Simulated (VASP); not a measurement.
Pt2CdZn: results and run times by method

The system is a disordered cell of composition Pt2CdZn. A run at the r²SCAN level (4 atoms, 5×5×5 shifted k mesh) finished in 4.1 min in VASP, with 1 MPI rank on an AMD EPYC 7R13 (Zen 3). Every run below took under five minutes.

Cell: 4 atoms, edges of 4.382, 3.764 and 4.303 Å, angles of 92.6°, 102.7° and 66.6°, 15.87 Å³ per atom. Single point with forces and stress, run with VASP 6.6.1. Settings: plane waves to 400 eV with PAW (Cd, Pt, Zn); a 4×4×4 k mesh; no spin polarisation. PBE took 39 s with 1 MPI rank on an Intel Xeon Platinum 8488C (Sapphire Rapids). Result: no gap, pressure 19.8 GPa, largest force 1.937 eV/Å.

The forces show that the atoms are well away from equilibrium. A busy host probably lengthened the run of PBE.

Another structure of this composition: 4 atoms, edges of 4.053, 4.188 and 4.178 Å, angles of 69.4°, 91.8° and 80.2°, 16.27 Å³ per atom. Single point with forces, stress and fields on a grid, run with VASP 6.6.1. Settings: plane waves to 440 eV with PAW (Cd, Pt, Zn); a 5×5×5 shifted k mesh; no spin polarisation. r²SCAN took 4.1 min with 1 MPI rank on an AMD EPYC 7R13 (Zen 3). Result: no gap, pressure 18.0 GPa, largest force 1.822 eV/Å.

The forces show that the atoms are well away from equilibrium. The time of r²SCAN includes a first step with PBE, which took 61 s. A busy host probably lengthened the run of r²SCAN.

Each step of the r²SCAN run was launched with:
    mpirun -np 1 vasp_std > vasp.out

Times are wall-clock times, each measured once on a shared host, where other jobs can slow it. The 4×4×4 mesh is coarse, and a denser one would cost more. Results belong to these settings; their convergence is not shown here.
